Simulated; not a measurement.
# The cost of calculations on C2H6OSiTe

C2H6OSiTe (SMILES CC(=O)[Te][SiH3]) has 11 atoms, and is taken here as neutral and with spin multiplicity 1. A run at the CCSD(T)/def2-TZVPP level (269 basis functions) finished in 5.8 min, on 4 threads of an Arm Neoverse V2.

Neighbour distances include: Si–Te 2.49 Å, C–Te 2.19 Å, C–O 1.19 Å, C–C 1.50 Å. Single points, computed with an electronic-structure code. Settings: core potential. Each one ran with 4 threads of an Arm Neoverse V2.

| Method | Basis | Energy (hartree) | Correlation energy (hartree) | HOMO–LUMO gap (eV) | Dipole (D) | Wall time | Notes |
| --- | --- | --- | --- | --- | --- | --- | --- |
| PBE-D4 | def2-TZVPP (269 functions) | −712.31511 | – | 3.65 | 2.54 | 2.9 s | also forces |
| r²SCAN-D4 | def2-TZVPP (269 functions) | −712.64371 | – | 4.10 | 2.73 | 5.5 s | also forces |
| PBE0-D4 | def2-TZVPP (269 functions) | −712.36457 | – | 5.70 | – | 3.6 s |  |
| ωB97M-V | def2-TZVPP (269 functions) | −712.52590 | – | 9.53 | 2.83 | 14 s | also forces |
| ωB97X-V | def2-TZVPP (269 functions) | −712.53250 | – | 9.83 | – | 9.0 s |  |
| B2PLYP | def2-TZVPP (269 functions) | −712.22458 | – | – | – | 7.0 s | 12 frozen orbitals |
| MP2 | def2-QZVPP (503 functions) | −711.48801 | −1.36574 | – | – | 27 s | 12 frozen orbitals |
| CCSD(T) | def2-TZVPP (269 functions) | −711.31319 | −1.20876 | – | – | 5.8 min | 12 frozen orbitals |

On like hardware and at like settings, r²SCAN-D4/def2-TZVPP took about 1.9 times as long as PBE-D4/def2-TZVPP, and ωB97M-V/def2-TZVPP about 4.8 times. No ratio to PBE-D4/def2-TZVPP is drawn for the other higher levels, since the runs differ in settings.

The CCSD(T)/def2-TZVPP run was launched with `dft run in.yaml --threads 4 --pin off --events-out ev --progress --plain --max-ram 10444MiB`.

Each time is the wall time of a single run on a shared host, where other jobs can slow it. The times of the program are those of a development build of December 2026. Unless noted, its times include a search for a lower state from other starts. Results belong to these settings; their convergence is not shown here.
